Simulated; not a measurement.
# How long does r²SCAN take for AlN2HSeF?

AlN2HSeF (SMILES [F][Al]1[NH][N][Se]1) has 6 atoms, and is taken here as neutral and with spin multiplicity 2. A run at the r²SCAN-D4/def2-SVP level (97 basis functions) needed 4.2 s, on 2 threads of an Arm Neoverse V1. Every run below took under ten seconds.

Neighbour distances include: Al–Se 2.34 Å, N–Se 1.79 Å, Al–F 1.64 Å, Al–N 1.83 Å. Single points, run with an electronic-structure code. Settings: unrestricted. Each one ran with 2 threads of an Arm Neoverse V1.
- r²SCAN-D4 (def2-SVP, 97 functions; no search from other starts): 4.2 s; energy −2853.31911 hartree
- HF (STO-3G, 43 functions): 0.34 s; energy −2818.72040 hartree

No ratio is drawn from the two times, since the runs differ in settings.

The r²SCAN-D4/def2-SVP run was launched with `dft run input.yaml --threads 2 --pin off --max-ram 4350MiB --events-out events.jsonl --progress --plain --runs-dir runs`.

Times are wall-clock times, each measured once on a shared host, where other jobs can slow it. The times of the program are those of a development build of December 2026. Unless noted, its times include a search for a lower state from other starts. Results belong to these settings; their convergence is not shown here.
